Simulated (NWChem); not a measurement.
# C2H2N2O at 3 levels of theory: results, times and hardware

C2H2N2O (SMILES c1conn1) has 7 atoms, and is taken here as neutral and with spin multiplicity 1. A run at the PBE0/def2-SVP level (80 basis functions) needed 24 s in NWChem, on 1 thread of an Intel Xeon 6975P-C (Granite Rapids).

Neighbour distances include: N–O 1.37 Å, C–O 1.33 Å, N–N 1.25 Å, C–N 1.36 Å. Single points with forces, run with NWChem 7.3.0. Each run used 1 thread of an Intel Xeon 6975P-C (Granite Rapids).

| Method | Basis | Energy (hartree) | HOMO–LUMO gap (eV) | Dipole (D) | Wall time | Notes |
| --- | --- | --- | --- | --- | --- | --- |
| HF | def2-SVP (80 functions) | −260.35544 | 13.62 | 3.91 | 9.0 s |  |
| B3LYP | 6-31G* (79 functions) | −262.05999 | 6.83 | 3.59 | 22 s | Cartesian functions |
| PBE0 | def2-SVP (80 functions) | −261.57512 | 7.31 | 3.64 | 24 s |  |

No ratio to HF/def2-SVP is drawn for B3LYP/6-31G* or PBE0/def2-SVP, since the runs differ in settings.

The PBE0/def2-SVP run was launched with `python run.py`.

Times are wall-clock times, each measured once on a host shared with other jobs, which makes it rough. Results belong to these settings; their convergence is not shown here.
